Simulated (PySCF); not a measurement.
# Timings for C4H4OZn: BLYP, PBE0 and more

C4H4OZn has 10 atoms, and is taken here with a charge of +2 and with spin multiplicity 1. A run at the PBE0-D3(BJ)/def2-TZVP level (227 basis functions) finished in 11 s in PySCF, on 1 thread of an AMD EPYC 7B13 (Zen 3). Every run below took under a minute.

Neighbour distances: Zn–C 2.14 to 2.15 Å, C–O 1.33 Å, C–C 1.39 to 1.50 Å, C–H 1.09 to 1.10 Å. Single points, run with PySCF 2.14.0 (with in-house routines). Settings: def2-TZVP (227 functions); density fitting. Each one ran with 1 thread of an AMD EPYC 7B13 (Zen 3).

| Method | Energy (hartree) | HOMO–LUMO gap (eV) | Wall time |
| --- | --- | --- | --- |
| BLYP-D3(BJ) | −2008.76913 | 1.27 | 31 s |
| BHandHLYP | −2008.56543 | 4.78 | 11 s |
| PBE0-D3(BJ) | −2008.23571 | 3.26 | 11 s |

At the same numerical settings on the same kind of machine, PBE0-D3(BJ) took about 0.37 times as long as BLYP-D3(BJ). A ratio under one can come from fewer iterations or a quieter host.

Times are wall-clock times, each measured once on a shared host, where other jobs can slow it. The results hold for the settings shown, and need not be converged.
